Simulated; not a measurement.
# Timings for C2H6ClFSn: PBE, CCSD(T) and more

C2H6ClFSn (SMILES [CH3][Sn]([CH3])([F])[Cl]) has 11 atoms, and is taken here as neutral and with spin multiplicity 1. A run at the CCSD(T)/def2-TZVPP level (269 basis functions) took 6.0 s, on one NVIDIA H100 GPU and 2 threads of an AMD EPYC 7R13 (Zen 3). Every run below took under a minute.

Neighbour distances: Sn–Cl 2.33 Å, Sn–F 1.92 Å, Sn–C 2.12 Å, C–H 1.09 Å. Single points, computed with an electronic-structure code. Settings: core potential.

| Method | Basis | Energy (hartree) | Correlation energy (hartree) | HOMO–LUMO gap (eV) | Dipole (D) | Wall time | Hardware | Notes |
| --- | --- | --- | --- | --- | --- | --- | --- | --- |
| PBE-D4 | def2-TZVPP (269 functions) | −853.95939 | – | 5.56 | 3.91 | 4.0 s | 2 threads, AMD EPYC 7R13 (Zen 3) | also forces |
| r²SCAN-D4 | def2-TZVPP (269 functions) | −854.31731 | – | 6.19 | 4.03 | 7.5 s | 2 threads, AMD EPYC 7R13 (Zen 3) | also forces |
| B3LYP-D4 | def2-TZVPP (269 functions) | −854.46206 | – | 7.24 | 4.04 | 8.5 s | 2 threads, AMD EPYC 7R13 (Zen 3) | also forces |
| PBE0-D4 | def2-TZVPP (269 functions) | −854.02006 | – | 7.83 | – | 5.5 s | 2 threads, AMD EPYC 7R13 (Zen 3) |  |
| ωB97M-V | def2-TZVPP (269 functions) | −854.20871 | – | 11.85 | 4.03 | 18 s | 2 threads, AMD EPYC 7R13 (Zen 3) | also forces |
| B2PLYP | def2-TZVPP (269 functions) | −853.88564 | – | – | – | 10 s | 2 threads, AMD EPYC 7R13 (Zen 3) | 12 frozen orbitals |
| MP2 | def2-QZVPP (503 functions) | −853.13137 | −1.40326 | – | – | 4.1 s | 1 × NVIDIA H100 + 2 threads, AMD EPYC 7R13 (Zen 3) | 12 frozen orbitals |
| CCSD(T) | def2-TZVPP (269 functions) | −852.90045 | −1.19672 | – | – | 6.0 s | 1 × NVIDIA H100 + 2 threads, AMD EPYC 7R13 (Zen 3) | 12 frozen orbitals |

With matching settings and hardware, r²SCAN-D4/def2-TZVPP took about 1.9 times as long as PBE-D4/def2-TZVPP, and ωB97M-V/def2-TZVPP about 4.5 times. No ratio to PBE-D4/def2-TZVPP is drawn for some of the others, since the runs differ in hardware or settings.

Neighbour distances at the start: Sn–Cl 2.38 Å, Sn–F 1.97 Å, Sn–C 2.15 Å, C–H 1.11 Å. Geometry optimisation, computed with an electronic-structure code. Settings: def2-TZVP (216 functions); core potential. PBE0-D4 took 8.0 s on one NVIDIA H100 GPU and 2 threads of an AMD EPYC 7R13 (Zen 3). Result: energy −854.01777 hartree, dipole 4.06 D.

The CCSD(T)/def2-TZVPP run was launched with `dft run in.yaml --threads 2 --pin off --events-out ev --progress --plain --max-ram 22528MiB --backend cuda --devices 0, --max-vram 18GiB`.

Times are wall-clock times, each measured once on a host shared with other jobs, which makes it rough. Other jobs may have used the GPU too. The times of the program are those of a development build of December 2026. Unless noted, its times include a search for a lower state from other starts. Results belong to these settings; their convergence is not shown here.
